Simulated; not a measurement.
# Na4AlO: results and run times by method

The system is a crystal of composition Na4AlO. A run at the r²SCAN level (6 atoms, 12×12×12 k mesh) finished in 3.0 min, on 1 thread of an Intel Xeon at 2.7 GHz. Every run below took under ten minutes.

Starting cell: 6 atoms, space group Immm, edges of 12.095 Å, angles of 163.4°, 162.3° and 24.4°, 25.61 Å³ per atom. Relaxation of cell and atoms, computed with an electronic-structure code. Settings: plane waves to 420 eV with PAW; a 12×12×12 k mesh; no spin polarisation. PBE took 4.9 min on 1 thread of an Intel Xeon at 2.7 GHz. Result: relaxed volume 25.70 Å³/atom, no gap.

Another cell: 6 atoms, space group Immm, edges of 12.128 Å, angles of 163.4°, 162.4° and 24.3°, 25.70 Å³ per atom. Single point with forces and stress, run with an electronic-structure code. Settings: plane waves to 500 eV with PAW; a 12×12×12 k mesh; no spin polarisation. r²SCAN took 3.0 min on 1 thread of an Intel Xeon at 2.7 GHz. Result: no gap, pressure −0.6 GPa, largest force 0.146 eV/Å.

The r²SCAN run was launched with `dft run input.yaml --threads 1 --pin off --max-ram 2560MiB --backend cpu --events-out ev --progress --plain --runs-dir out`.

Each time is the wall time of a single run on a shared host, where other jobs can slow it. The times of the program are those of a development build of December 2026. Results belong to these settings; their convergence is not shown here.
